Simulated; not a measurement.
# InSiH3F2: results and run times by method

InSiH3F2 has 7 atoms, and is taken here as neutral and with spin multiplicity 1. A run at the r²SCAN-D4/def2-SVP level (87 basis functions) needed 5.4 s, on 1 thread of an AMD EPYC (Zen 3). Every run below took under ten seconds.

Neighbour distances: In–Si 2.85 Å, In–F 2.24 Å, Si–H 1.50 to 1.51 Å, F–H 1.02 Å. No bond of normal length joins InSiH2F and HF, which come within 1.36 Å. Single points, computed with an electronic-structure code. Each run used 1 thread of an AMD EPYC (Zen 3).
- r²SCAN-D4 (def2-SVP, 87 functions; no search from other starts; core potential): 5.4 s; energy −680.81111 hartree, HOMO–LUMO gap 1.53 eV
- HF (STO-3G, 49 functions): 2.0 s; energy −6166.14228 hartree

No ratio is drawn from the two times, since the runs differ in settings.

The r²SCAN-D4/def2-SVP run was launched with `dft run input.yaml --threads 1 --pin off --max-ram 2610MiB --events-out events.jsonl --progress --plain --runs-dir runs`.

Each time is the wall time of a single run on a shared host, where other jobs can slow it. The times of the program are those of a development build of December 2026. Unless noted, its times include a search for a lower state from other starts. Results belong to these settings; their convergence is not shown here.
